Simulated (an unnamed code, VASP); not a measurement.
# What PBE and r²SCAN cost for VFeSb

The system is a crystal of composition VFeSb. A relaxation of cell and atoms at the r²SCAN level (3 atoms, 10×10×10 k mesh) needed 12 min in VASP, with 1 MPI rank on an AMD EPYC 7R13 (Zen 3).

Starting cell: 3 atoms, space group F-43m, edges of 4.096 Å, angles of 60°, 16.20 Å³ per atom. Relaxation of cell and atoms, run with VASP 6.6.1. Settings: plane waves to 660 eV with PAW (Fe, Sb, V_sv); a 10×10×10 k mesh; no spin polarisation. r²SCAN took 12 min with 1 MPI rank on an AMD EPYC 7R13 (Zen 3). Result: relaxed volume 15.87 Å³/atom, gap 0.60 eV.

The time of r²SCAN includes a first relaxation with PBE, which took 69 s.

Starting cell: 3 atoms, space group F-43m, edges of 4.069 Å, angles of 60°, 15.87 Å³ per atom. Relaxation of cell and atoms, computed with the unnamed code. Settings: plane waves to 420 eV with PAW; a 6×6×6 k mesh; no spin polarisation. PBE result: relaxed volume 16.20 Å³/atom, gap 0.34 eV.

Each step of the r²SCAN run was launched with `mpirun -np 1 vasp_std > vasp.out`.

Times are wall-clock times, each measured once on a host shared with other jobs, which makes it rough. Gaps are read on the k mesh, which can miss the band edges. The results hold for the settings shown, and need not be converged.
